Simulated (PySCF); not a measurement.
C12H11O at 2 levels of theory: results, times and hardware

C12H11O (SMILES C=CCC=Cc1ccc(C#[O+])cc1) has 24 atoms, and is taken here with a charge of +1 and with spin multiplicity 1. An NMR calculation at the B3LYP/pcSseg-1 level (276 basis functions) needed 45 s in PySCF, on 2 threads of an Intel Xeon at 2.6 GHz.

Neighbour distances: C–O 1.13 Å, C–C 1.33 to 1.50 Å, C–H 1.09 to 1.11 Å. NMR calculations, run with PySCF 2.14.0 (with in-house routines). Settings: pcSseg-1 (276 functions); density fitting. Each run used 2 threads of an Intel Xeon at 2.6 GHz.

Method  Mean C shielding (ppm)  Mean H shielding (ppm)  HOMO–LUMO gap (eV)  Wall time  Notes
B3LYP   44.8                    24.81                   2.80                45 s
PBE0    50.6                    24.57                   3.17                63 s       also field gradients, a triplet excitation and fields on a grid

No cost ratio is given, since the runs differ in settings.

Times are wall-clock times, each measured once on a host shared with other jobs, which makes it rough. Results belong to these settings; their convergence is not shown here.
